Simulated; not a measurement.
Timings for CdZn3S4: PBE and r²SCAN

The system is a crystal of composition CdZn3S4. A run at the r²SCAN level (8 atoms, 8×8×4 k mesh) needed 58 s, on 1 thread of an Intel Xeon Platinum 8259CL (Cascade Lake).

Cell: 8 atoms, space group P-4m2, edges of 3.917, 3.917 and 11.216 Å, angles of 90°, 21.51 Å³ per atom. Single points with forces and stress, computed with an electronic-structure code. Settings: no spin polarisation. Each one ran with 1 thread of an Intel Xeon Platinum 8259CL (Cascade Lake).

Method  Basis        k mesh  Gap (eV)  Pressure (GPa)  Largest force (eV/Å)  Wall time
PBE     PAW, 420 eV  4×4×2   1.63      0.1             0.008                 7.2 s
r²SCAN  PAW, 500 eV  8×8×4   2.14      −2.0            0.041                 58 s

No ratio is drawn from the two times, since the runs differ in settings.

The r²SCAN run was launched with:
    dft run input.yaml --threads 1 --pin off --max-ram 2560MiB --backend cpu --events-out ev --progress --plain --runs-dir out

Times are wall-clock times, each measured once on a host shared with other jobs, which makes it rough. The program was a development build of December 2026, and later builds may differ in speed. Gaps are read on the k mesh, which can miss the band edges. Results belong to these settings; their convergence is not shown here.
